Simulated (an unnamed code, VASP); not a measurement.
# What r²SCAN cost for GaSi8O16

The system is a supercell of composition GaSi8O16. A relaxation of the atoms at the r²SCAN level (25 atoms, 2×2×2 k mesh) took 2.9 min in the unnamed code, on 4 threads of an AMD EPYC 9R45 (Zen 5).

Starting cell: 25 atoms, edges of 5.833, 5.833 and 5.295 Å, angles of 90°, 7.21 Å³ per atom. Relaxation of the atoms, computed with the unnamed code. Further output: fields on a grid. Settings: plane waves to 500 eV with PAW (an earlier set); a 2×2×2 k mesh; spin-polarised. r²SCAN took 2.9 min on 4 threads of an AMD EPYC 9R45 (Zen 5). Result: gap 0.30 eV.

Another structure of this composition: 25 atoms, edges of 7.120 Å, angles of 90°, 14.44 Å³ per atom. Single point with forces, stress and populations, run with VASP 6.6.1. Settings: plane waves to 520 eV with PAW (Ga_d, O, Si); a 1×1×1 k mesh; spin-polarised; PBE. Result: pressure 2.2 GPa, largest force 0.056 eV/Å, net moment 1.00 μB.

The r²SCAN run was launched with `dft run input.yaml --threads 4 --pin off --max-ram 10240MiB --backend cpu --events-out ev --progress --plain --runs-dir out`.

Times are wall-clock times, each measured once on a host shared with other jobs, which makes it rough. The times of the unnamed code are those of a development build of December 2026. Gaps lie between the cell's highest filled and lowest empty level on the k mesh. The 1×1×1 mesh is coarse. Some runs may not have reached the lowest state. The results hold for the settings shown, and need not be converged.
